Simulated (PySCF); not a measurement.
# C7H12O: results and run times by method

C7H12O (SMILES CC(=O)CC1CCC1) has 20 atoms, and is taken here as neutral and with spin multiplicity 1. A TDDFT calculation at the PBE0/def2-SVPD level (259 basis functions) took 62 s in PySCF, on 1 thread of an Arm Neoverse V1. Every run below took under five minutes.

Neighbour distances: C–O 1.21 Å, C–C 1.51 to 1.54 Å, C–H 1.09 Å. TDDFT calculation with polarisability and fields on a grid, run with PySCF 2.14.0 (with in-house routines). Settings: def2-SVPD (259 functions); density fitting. PBE0 (6 singlets and 2 triplets) took 62 s on 1 thread of an Arm Neoverse V1. Result: lowest singlet excitation 4.41 eV, HOMO–LUMO gap 6.69 eV.

Another geometry was used too. Neighbour distances: C–O 1.21 Å, C–C 1.51 to 1.54 Å, C–H 1.10 Å. TDDFT calculation with polarisability, run with PySCF 2.14.0 (with in-house routines). Settings: def2-SVPD (259 functions); density fitting; continuum solvent, acetonitrile. B3LYP (6 singlets) took 58 s on 1 thread of an Intel Xeon Platinum 8488C (Sapphire Rapids). Result: lowest singlet excitation 4.50 eV, HOMO–LUMO gap 6.29 eV.

Each time is the wall time of a single run on a shared host, where other jobs can slow it. The results hold for the settings shown, and need not be converged.
